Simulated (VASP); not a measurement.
What PBEsol and HSE06 cost for Mg33O32

The system is a supercell of composition Mg33O32. A run at the HSE06 level (65 atoms, 1×1×1 shifted k mesh) finished in 57 min in VASP, on one NVIDIA H100 GPU and 1 MPI rank on an AMD EPYC 7R13 (Zen 3).

Cell: 65 atoms, edges of 8.429 Å, angles of 90°, 9.21 Å³ per atom. Single points with forces and stress, computed with VASP 6.6.1. Settings: plane waves to 520 eV with PAW (Mg, O); a 1×1×1 shifted k mesh; no spin polarisation; symmetry off.

Method  Gap (eV)  Pressure (GPa)  Largest force (eV/Å)  Wall time  Hardware                                               Notes
PBEsol  1.26      9.9             0.064                 25 min     1 MPI rank, Intel Xeon Platinum 8259CL (Cascade Lake)
HSE06   1.47      9.1             0.150                 57 min     1 × NVIDIA H100 + 1 MPI rank, AMD EPYC 7R13 (Zen 3)    PRECFOCK = Fast; also fields on a grid

No ratio is drawn from the two times, since the runs differ in hardware and settings. From PBEsol to HSE06 the gap goes from 1.26 to 1.47 eV. The time of HSE06 includes a first step with PBE, which took 2.3 min.

Each step of the HSE06 run was launched with:
    mpirun -np 1 vasp_std > vasp.out

Each time is the wall time of a single run on a host shared with other jobs, which makes it rough. Other jobs may have used the GPU too. Gaps lie between the cell's highest filled and lowest empty level on the k mesh. The 1×1×1 mesh is coarse, and a denser one would cost more. Results belong to these settings; their convergence is not shown here.
